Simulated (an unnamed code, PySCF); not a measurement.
# C5H5NS at 3 levels of theory: results, times and hardware

C5H5NS (SMILES C=Cc1cnsc1) has 12 atoms, and is taken here as neutral and with spin multiplicity 1. An NMR calculation at the PBE0 level (221 basis functions) finished in 26 s in PySCF, on 1 thread of an AMD EPYC 7B13 (Zen 3).

Neighbour distances include: N–S 1.63 Å, C–S 1.71 Å, C–N 1.30 Å, C–C 1.33 to 1.45 Å. NMR calculations, computed with PySCF 2.14.0 (with in-house routines). Settings: density fitting. Each run used 1 thread of an AMD EPYC 7B13 (Zen 3).
- PBE (6-311G**, 164 functions; continuum solvent, acetonitrile; also field gradients and a triplet excitation): 15 s; mean C shielding 47.6 ppm, mean H shielding 24.62 ppm, HOMO–LUMO gap 3.94 eV
- PBE0 (Sadlej pVTZ, 221 functions): 26 s; mean C shielding 56.9 ppm, mean H shielding 24.53 ppm, HOMO–LUMO gap 5.66 eV

No cost ratio is given, since the runs differ in settings.

Neighbour distances include: N–S 1.63 Å, C–S 1.71 Å, C–N 1.30 Å, C–C 1.33 to 1.45 Å. Single point, computed with the unnamed code. Settings: def2-SVP (127 functions); no search from other starts. r²SCAN-D4 result: energy −645.96523 hartree.

The r²SCAN-D4/def2-SVP run was launched with `dft run input.yaml --threads 2 --pin off --max-ram 4350MiB --events-out events.jsonl --progress --plain --runs-dir runs`.

Each time is the wall time of a single run on a host shared with other jobs, which makes it rough. The unnamed code was a development build of December 2026. The results hold for the settings shown, and need not be converged.
